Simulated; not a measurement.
# The cost of calculations on SnBr2

The system is a crystal of composition SnBr2. A run at the HSE06 level (6 atoms, 4×4×2 k mesh) took 8.7 min, on 4 threads of an Arm Neoverse V1. Every run below took under ten minutes.

Cell: 6 atoms, space group Pmc2_1, edges of 4.428, 3.966 and 10.958 Å, angles of 90°, 32.07 Å³ per atom. Single points with forces and stress, computed with an electronic-structure code. Settings: plane waves to 420 eV with PAW; no spin polarisation. Each run used 4 threads of an Arm Neoverse V1.

| Method | k mesh | Gap (eV) | Pressure (GPa) | Largest force (eV/Å) | Wall time | Notes |
| --- | --- | --- | --- | --- | --- | --- |
| PBE-D3(BJ) | 4×4×2 | 2.01 | 0.0 | 0.014 | 3.4 s |  |
| PBEsol | 6×8×4 | 1.63 | −0.8 | 0.109 | 88 s | also bands on a path, DOS, Bader charges, populations and fields on a grid |
| HSE06 | 4×4×2 | 2.63 | 0.6 | 0.164 | 8.7 min | also bands on a path, DOS, populations and fields on a grid |

No ratio to PBE-D3(BJ) is drawn for HSE06, since the runs differ in settings. From PBE-D3(BJ) to HSE06 the gap goes from 2.01 to 2.63 eV.

The HSE06 run was launched with `dft run input.yaml --threads 4 --pin off --max-ram 8192MiB --backend cpu --events-out ev --progress --plain --runs-dir out`.

Each time is the wall time of a single run on a host shared with other jobs, which makes it rough. The times of the program are those of a development build of December 2026. Gaps are read on the k mesh, which can miss the band edges. Results belong to these settings; their convergence is not shown here.
